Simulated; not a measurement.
# GaNH2BrF at 11 levels of theory: results, times and hardware

GaNH2BrF (SMILES [NH2][Ga]([F])[Br]) has 6 atoms, and is taken here as neutral and with spin multiplicity 1. A run at the CCSD(T)/def2-TZVPP level (186 basis functions) took 72 s, on 4 threads of an Arm Neoverse V2. Every run below took under five minutes.

Neighbour distances: Ga–Br 2.26 Å, Ga–F 1.74 Å, Ga–N 1.79 Å, N–H 1.00 to 1.01 Å. Single points, run with an electronic-structure code. Hardware for each run: 4 threads of an Arm Neoverse V2.

| Method | Basis | Energy (hartree) | Correlation energy (hartree) | HOMO–LUMO gap (eV) | Dipole (D) | Wall time | Notes |
| --- | --- | --- | --- | --- | --- | --- | --- |
| LDA | def2-TZVPP (186 functions) | −4647.33548 | – | 4.51 | – | 0.80 s |  |
| revPBE-D4 | def2-TZVPP (186 functions) | −4654.60034 | – | 4.64 | – | 1.2 s |  |
| B97M-V | def2-TZVPP (186 functions) | −4654.12629 | – | 5.13 | – | 6.0 s |  |
| r²SCAN-D4 | def2-TZVPP (186 functions) | −4654.91385 | – | 5.23 | 2.83 | 3.2 s | also forces |
| BHLYP-D4 | def2-TZVPP (186 functions) | −4654.91280 | – | 9.11 | – | 2.4 s |  |
| HSE06-D4 | def2-TZVPP (186 functions) | −4654.29864 | – | 6.17 | – | 2.4 s |  |
| PBE0-D4 | def2-TZVPP (186 functions) | −4654.30141 | – | 6.95 | – | 2.0 s |  |
| PBE-QIDH | def2-TZVPP (186 functions) | −4653.63793 | – | – | – | 3.5 s | 20 frozen orbitals |
| MP2 | def2-QZVPP (352 functions) | −4652.58530 | −1.56283 | – | – | 12 s | 20 frozen orbitals |
| RPA@PBE | def2-TZVPP (186 functions) | −4652.28833 | −1.43387 | – | – | 3.4 s | 20 frozen orbitals |
| CCSD(T) | def2-TZVPP (186 functions) | −4651.92039 | −0.99539 | – | – | 72 s | 20 frozen orbitals |

On like hardware and at like settings, PBE-QIDH/def2-TZVPP took about 2.8 times as long as revPBE-D4/def2-TZVPP, RPA@PBE/def2-TZVPP about 2.7 times and CCSD(T)/def2-TZVPP about 57 times. No ratio to revPBE-D4/def2-TZVPP is drawn for r²SCAN-D4/def2-TZVPP or MP2/def2-QZVPP, since the runs differ in settings.

The CCSD(T)/def2-TZVPP run was launched with `dft run in.yaml --threads 4 --pin off --events-out ev --progress --plain --max-ram 10444MiB`.

Times are wall-clock times, each measured once on a shared host, where other jobs can slow it. The program was a development build of December 2026, and later builds may differ in speed. Unless noted, its times include a search for a lower state from other starts. The results hold for the settings shown, and need not be converged.
